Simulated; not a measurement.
# The cost of calculations on Al6N7H20

Al6N7H20 has 33 atoms, and is taken here with a charge of +2 and with spin multiplicity 2. A run at the PBE-QIDH/def2-TZVP level (559 basis functions) took 8.0 s, on one NVIDIA H100 GPU and 2 threads of an AMD EPYC 7R13 (Zen 3), building on an earlier run. Every run below took under a minute.

Neighbour distances: Al–Al 2.98 Å, Al–N 1.90 to 2.01 Å, Al–H 1.59 to 1.63 Å, N–H 1.03 to 1.04 Å. Single points, computed with an electronic-structure code. Settings: def2-TZVP (559 functions); unrestricted; no search from other starts; density fitting. Hardware for each run: one NVIDIA H100 GPU and 2 threads of an AMD EPYC 7R13 (Zen 3).
- PBE-D4 (started from an earlier run): 4.9 s; energy −1848.76786 hartree
- PBE0-D4: 13 s; energy −1848.92625 hartree
- PBE-QIDH (37 frozen orbitals; started from an earlier run): 8.0 s; energy −1848.28195 hartree

No ratio to PBE-D4 is drawn for PBE0-D4 or PBE-QIDH, because of different settings or a start from an earlier run.

The PBE-QIDH run was launched with `dft run in.yaml --threads 2 --pin off --events-out ev --progress --plain --max-ram 22528MiB --backend cuda --devices 0, --max-vram 18GiB`.

Times are wall-clock times, each measured once on a shared host, where other jobs can slow it. Other jobs may have used the GPU too. The program was a development build of December 2026, and later builds may differ in speed. The results hold for the settings shown, and need not be converged.
